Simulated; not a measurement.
# What HF and r²SCAN cost for C2H3BGa

C2H3BGa has 7 atoms, and is taken here with a charge of −1 and with spin multiplicity 1. A run at the r²SCAN-D4/def2-SVPD level (122 basis functions) needed 2.3 s, on 2 threads of an Arm Neoverse V1. Every run below took under ten seconds.

Neighbour distances include: Ga–C 1.92 to 2.47 Å, C–C 1.65 Å, B–C 1.43 to 1.59 Å, C–H 1.11 Å. Single points, run with an electronic-structure code. Hardware for each run: 2 threads of an Arm Neoverse V1.
- r²SCAN-D4 (def2-SVPD, 122 functions; no search from other starts): 2.3 s; energy −2027.27638 hartree
- HF (STO-3G, 36 functions): 0.56 s; energy −2001.53730 hartree

No ratio is drawn from the two times, since the runs differ in settings.

The r²SCAN-D4/def2-SVPD run was launched with `dft run input.yaml --threads 2 --pin off --max-ram 4350MiB --events-out events.jsonl --progress --plain --runs-dir runs`.

Each time is the wall time of a single run on a shared host, where other jobs can slow it. The program was a development build of December 2026, and later builds may differ in speed. Unless noted, its times include a search for a lower state from other starts. Results belong to these settings; their convergence is not shown here.
